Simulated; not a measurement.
# What PBE and PBE0 cost for GaSb2

GaSb2 has 3 atoms, and is taken here with a charge of +1 and with spin multiplicity 3, which need not be its ground state. A run at the PBE0-D4/def2-TZVP level (148 basis functions) finished in 4.5 s, on 4 threads of an Arm Neoverse V2. Every run below took under ten seconds.

Neighbour distances: Sb–Sb 2.57 Å, Ga–Sb 2.93 Å. Single points, computed with an electronic-structure code. Settings: def2-TZVP (148 functions); unrestricted; no search from other starts; core potential. Each run used 4 threads of an Arm Neoverse V2.

| Method | Energy (hartree) | Wall time | Notes |
| --- | --- | --- | --- |
| PBE-D4 | −2404.84712 | 2.4 s | started from an earlier run |
| r²SCAN-D4 | −2405.30683 | 6.5 s | started from an earlier run |
| PBE0-D4 | −2404.89693 | 4.5 s |  |

No ratio to PBE-D4 is drawn for r²SCAN-D4 or PBE0-D4, because of different settings or a start from an earlier run.

The PBE0-D4 run was launched with `dft run in.yaml --threads 4 --pin off --events-out ev --progress --plain --max-ram 3916MiB`.

Times are wall-clock times, each measured once on a shared host, where other jobs can slow it. The program was a development build of December 2026, and later builds may differ in speed. Results belong to these settings; their convergence is not shown here.
